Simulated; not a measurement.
# Timings for CH8OSiSn: LDA, CCSD(T) and more

CH8OSiSn (SMILES C[SiH2][SnH2][OH]) has 12 atoms, and is taken here as neutral and with spin multiplicity 1. A run at the CCSD(T)/def2-TZVPP level (266 basis functions) took 2.7 min, on 4 threads of an Intel Xeon Platinum 8259CL (Cascade Lake). Every run below took under five minutes.

Neighbour distances include: Sn–Si 2.57 Å, Sn–O 1.98 Å, Si–C 1.88 Å, Sn–H 1.71 to 1.72 Å. Single points, run with an electronic-structure code. Settings: core potential. Each run used 4 threads of an Intel Xeon Platinum 8259CL (Cascade Lake).

| Method | Basis | Energy (hartree) | Correlation energy (hartree) | HOMO–LUMO gap (eV) | Wall time | Notes |
| --- | --- | --- | --- | --- | --- | --- |
| LDA | def2-TZVPP (266 functions) | −619.54069 | – | 4.49 | 1.4 s |  |
| BLYP-D4 | def2-TZVPP (266 functions) | −621.92008 | – | 4.57 | 2.3 s |  |
| B97M-V | def2-TZVPP (266 functions) | −621.91677 | – | 5.09 | 9.0 s |  |
| r²SCAN+rVV10 | def2-TZVPP (266 functions) | −621.91036 | – | – | 5.0 s |  |
| HSE06-D4 | def2-TZVPP (266 functions) | −621.74843 | – | 5.87 | 3.8 s |  |
| PBE0-D4 | def2-TZVPP (266 functions) | −621.76387 | – | 6.63 | 3.3 s |  |
| r²SCAN0-D4 | def2-TZVPP (266 functions) | −621.95349 | – | 6.99 | 4.9 s |  |
| B2PLYP | def2-TZVPP (266 functions) | −621.58301 | – | – | 6.0 s | 11 frozen orbitals |
| MP2 | def2-QZVPP (506 functions) | −620.90104 | −1.13965 | – | 23 s | 11 frozen orbitals |
| RPA@PBE | def2-TZVPP (266 functions) | −621.11281 | −1.43057 | – | 11 s | 11 frozen orbitals |
| CCSD(T) | def2-TZVPP (266 functions) | −620.69973 | −0.95536 | – | 2.7 min | 11 frozen orbitals |

On like hardware and at like settings, B2PLYP/def2-TZVPP took about 4.1 times as long as LDA/def2-TZVPP, RPA@PBE/def2-TZVPP about 7.6 times and CCSD(T)/def2-TZVPP about 110 times. No ratio to LDA/def2-TZVPP is drawn for MP2/def2-QZVPP, since the runs differ in settings.

The CCSD(T)/def2-TZVPP run was launched with `dft run in.yaml --threads 4 --pin off --events-out ev --progress --plain --max-ram 10444MiB`.

Each time is the wall time of a single run on a shared host, where other jobs can slow it. The program was a development build of December 2026, and later builds may differ in speed. Unless noted, its times include a search for a lower state from other starts. The results hold for the settings shown, and need not be converged.
